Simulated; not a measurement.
# The cost of calculations on BAsH

BAsH has 3 atoms, and is taken here as neutral and with spin multiplicity 4, which need not be its ground state. A run at the CCSD(T)/def2-QZVPP level (176 basis functions) finished in 27 min, on 1 thread of an Arm Neoverse V1.

Neighbour distances: B–As 1.80 Å, As–H 1.70 Å, B–H 1.39 Å. Single points, run with an electronic-structure code. Settings: def2-QZVPP (176 functions). Each one ran with 1 thread of an Arm Neoverse V1.

| Method | Energy (hartree) | Correlation energy (hartree) | Wall time | Notes |
| --- | --- | --- | --- | --- |
| BLYP | −2261.19832 | – | 18 s | unrestricted |
| PBE | −2260.78452 | – | 15 s | unrestricted |
| B97M-V | −2260.75449 | – | 41 s | unrestricted |
| r²SCAN | −2261.13608 | – | 31 s | unrestricted |
| HF | −2259.32839 | – | 20 s | unrestricted |
| B3LYP | −2261.20274 | – | 15 s | unrestricted |
| PBE0 | −2260.85100 | – | 16 s | unrestricted |
| ωB97M-V | −2261.01138 | – | 48 s | unrestricted |
| B2PLYP | −2260.71502 | – | 21 s | 15 frozen orbitals; unrestricted |
| CCSD(T) | −2259.55393 | −0.23370 | 27 min | 15 frozen orbitals; restricted open-shell |

No ratio to PBE is drawn for the higher levels, because of different settings or searches for a lower state.

The CCSD(T) run was launched with `dft run in.yaml --threads 1 --pin off --events-out ev --progress --plain --max-ram 2393MiB`.

Each time is the wall time of a single run on a shared host, where other jobs can slow it. The program was a development build of December 2026, and later builds may differ in speed. Unless noted, its times include a search for a lower state from other starts. The results hold for the settings shown, and need not be converged.
